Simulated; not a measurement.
# GaSnH5O2 at 3 levels of theory: results, times and hardware

GaSnH5O2 has 9 atoms, and is taken here as neutral and with spin multiplicity 1. A run at the CCSD(T)/def2-SVP level (111 basis functions) needed 20 s, on 2 threads of an Arm Neoverse V1. Every run below took under a minute.

Neighbour distances include: Sn–O 1.96 Å, Ga–O 1.84 to 2.10 Å, Sn–H 1.88 Å, Ga–H 1.56 to 1.57 Å. Single points, run with an electronic-structure code. Settings: core potential. Each run used 2 threads of an Arm Neoverse V1.
- MP2 (def2-TZVPP, 230 functions; 15 frozen orbitals): 8.1 s; energy −2290.39877 hartree, correlation energy −1.05925 hartree
- CCSD(T) (def2-SVP, 111 functions; 15 frozen orbitals): 20 s; energy −2289.64891 hartree, correlation energy −0.75957 hartree

No cost ratio is given, since the runs differ in settings.

Another geometry was used too. Neighbour distances include: Sn–O 1.97 Å, Ga–O 1.80 to 2.09 Å, Sn–H 2.02 Å, Ga–H 1.54 Å. Single point, computed with an electronic-structure code. Settings: def2-SVP (111 functions); no search from other starts; core potential. r²SCAN-D4 took 2.4 s on 2 threads of an Arm Neoverse V1. Result: energy −2292.26303 hartree.

The CCSD(T)/def2-SVP run was launched with `dft run input.yaml --threads 2 --pin off --max-ram 4350MiB --events-out events.jsonl --progress --plain --runs-dir runs`.

Each time is the wall time of a single run on a shared host, where other jobs can slow it. The times of the program are those of a development build of December 2026. Unless noted, its times include a search for a lower state from other starts. Results belong to these settings; their convergence is not shown here.
